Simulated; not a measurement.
# How long does r²SCAN take for C2H4ClMg?

C2H4ClMg (SMILES [CH2][CH2].[Mg][Cl]) has 8 atoms, and is taken here as neutral and with spin multiplicity 2. A run at the r²SCAN-D4/def2-SVP level (84 basis functions) needed 2.4 s, on 2 threads of an Arm Neoverse V1. Every run below took under ten seconds.

Neighbour distances: Mg–Cl 2.20 Å, C–C 1.33 Å, C–H 1.08 Å. No bond of normal length joins C2H4 and MgCl, which come within 2.84 Å. Single points, computed with an electronic-structure code. Settings: unrestricted. Each run used 2 threads of an Arm Neoverse V1.

| Method | Basis | Energy (hartree) | Wall time | Notes |
| --- | --- | --- | --- | --- |
| r²SCAN-D4 | def2-SVP (84 functions) | −738.53650 | 2.4 s | no search from other starts |
| HF | STO-3G (32 functions) | −728.82414 | 0.18 s |  |

No ratio is drawn from the two times, since the runs differ in settings. ⟨S²⟩ of the unrestricted determinant reaches 1.02, against 0.75 for a pure spin state.

The r²SCAN-D4/def2-SVP run was launched with `dft run input.yaml --threads 2 --pin off --max-ram 4350MiB --events-out events.jsonl --progress --plain --runs-dir runs`.

Times are wall-clock times, each measured once on a host shared with other jobs, which makes it rough. The program was a development build of December 2026, and later builds may differ in speed. Unless noted, its times include a search for a lower state from other starts. Results belong to these settings; their convergence is not shown here.
